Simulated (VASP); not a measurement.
# C12S12O12 at 2 levels of theory: results, times and hardware

The system is a disordered cell of composition C12S12O12. A relaxation of the atoms at the r²SCAN-D3(BJ) level (36 atoms, 1×1×1 k mesh) finished in 62 min in VASP, on one NVIDIA H100 GPU and 1 MPI rank on an AMD EPYC 7R13 (Zen 3).

Starting cell: 36 atoms, edges of 10.309 Å, angles of 90°, 30.43 Å³ per atom. Relaxation of the atoms, run with VASP 6.6.1. Settings: plane waves to 520 eV with PAW (C, O, S); a 1×1×1 k mesh; no spin polarisation. r²SCAN-D3(BJ) took 62 min on one NVIDIA H100 GPU and 1 MPI rank on an AMD EPYC 7R13 (Zen 3). Result: gap 5.17 eV.

The time of r²SCAN-D3(BJ) includes a first step with PBE, which took 42 s.

Another structure of this composition: 36 atoms, edges of 9.642 Å, angles of 90°, 24.90 Å³ per atom. Single point with forces and stress, computed with VASP 6.6.1. Settings: plane waves to 1000 eV with PAW (C_h, O_h, S); a 1×1×1 k mesh; no spin polarisation. PBE-D3(BJ) took 11 min with 1 MPI rank on an AMD EPYC 7R13 (Zen 3). Result: gap 3.27 eV, pressure 0.0 GPa, largest force 5.413 eV/Å.

The forces show that the atoms are well away from equilibrium. A busy host probably lengthened the run of PBE-D3(BJ).

Each step of the r²SCAN-D3(BJ) run was launched with `mpirun -np 1 vasp_gam > vasp.out`.

Each time is the wall time of a single run on a host shared with other jobs, which makes it rough. Other jobs may have used the GPU too. Gaps lie between the cell's highest filled and lowest empty level on the k mesh. The results hold for the settings shown, and need not be converged.
